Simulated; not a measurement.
# How long does r²SCAN take for GeSiNH5?

GeSiNH5 has 8 atoms, and is taken here as neutral and with spin multiplicity 1. A run at the r²SCAN-D4/def2-SVP level (89 basis functions) finished in 2.1 s, on 2 threads of an AMD EPYC 7R43 (Zen 3). Every run below took under ten seconds.

Neighbour distances: Ge–N 1.65 Å, Si–N 1.72 Å, Si–H 1.47 Å. No bond of normal length joins GeSiNH3, H and H, which come within 0.78 Å. Single points, computed with an electronic-structure code. Hardware for each run: 2 threads of an AMD EPYC 7R43 (Zen 3).

| Method | Basis | Energy (hartree) | Wall time | Notes |
| --- | --- | --- | --- | --- |
| r²SCAN-D4 | def2-SVP (89 functions) | −2423.76332 | 2.1 s | no search from other starts |
| HF | STO-3G (37 functions) | −2393.95036 | 0.51 s |  |

No cost ratio is given, since the runs differ in settings.

The r²SCAN-D4/def2-SVP run was launched with `dft run input.yaml --threads 2 --pin off --max-ram 4350MiB --events-out events.jsonl --progress --plain --runs-dir runs`.

Times are wall-clock times, each measured once on a host shared with other jobs, which makes it rough. The program was a development build of December 2026, and later builds may differ in speed. Unless noted, its times include a search for a lower state from other starts. The results hold for the settings shown, and need not be converged.
